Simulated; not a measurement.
# Si7: results and run times by method

Si7 has 7 atoms, and is taken here with a charge of −1 and with spin multiplicity 2. A run at the PBE0-D4/def2-TZVPD level (301 basis functions) took 12 s, on 4 threads of an Intel Xeon 6975P-C (Granite Rapids). Every run below took under a minute.

Neighbour distances: Si–Si 2.47 to 2.53 Å. Single points, run with an electronic-structure code. Settings: def2-TZVPD (301 functions); unrestricted; no search from other starts. Hardware for each run: 4 threads of an Intel Xeon 6975P-C (Granite Rapids).

| Method | Energy (hartree) | Wall time | Notes |
| --- | --- | --- | --- |
| PBE-D4 | −2025.59619 | 5.5 s | started from an earlier run |
| r²SCAN-D4 | −2026.39678 | 13 s | started from an earlier run |
| PBE0-D4 | −2025.75093 | 12 s |  |

No ratio to PBE-D4 is drawn for r²SCAN-D4 or PBE0-D4, because of different settings or a start from an earlier run. The highest filled level lies above zero in at least one run, where the extra charge is then held only by the finite basis.

The PBE0-D4 run was launched with `dft run in.yaml --threads 4 --pin off --events-out ev --progress --plain --max-ram 4787MiB`.

Times are wall-clock times, each measured once on a host shared with other jobs, which makes it rough. The times of the program are those of a development build of December 2026. Results belong to these settings; their convergence is not shown here.
